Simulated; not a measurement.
# LiInH2OCl: results and run times by method

LiInH2OCl has 6 atoms, and is taken here with a charge of +1 and with spin multiplicity 1. A run at the r²SCAN-D4/def2-SVP level (77 basis functions) finished in 2.5 s, on 1 thread of an Arm Neoverse V1.

Neighbour distances: In–Cl 2.63 Å, In–O 2.56 Å, Li–Cl 2.05 Å, O–H 0.96 Å. Single points, computed with an electronic-structure code. Each one ran with 1 thread of an Arm Neoverse V1.

| Method | Basis | Energy (hartree) | Wall time | Notes |
| --- | --- | --- | --- | --- |
| r²SCAN-D4 | def2-SVP (77 functions) | −734.00061 | 2.5 s | no search from other starts; core potential |
| HF | STO-3G (48 functions) | −6219.78620 | 0.62 s |  |

No cost ratio is given, since the runs differ in settings.

The r²SCAN-D4/def2-SVP run was launched with `dft run input.yaml --threads 1 --pin off --max-ram 2610MiB --events-out events.jsonl --progress --plain --runs-dir runs`.

Each time is the wall time of a single run on a host shared with other jobs, which makes it rough. The program was a development build of December 2026, and later builds may differ in speed. Unless noted, its times include a search for a lower state from other starts. Results belong to these settings; their convergence is not shown here.
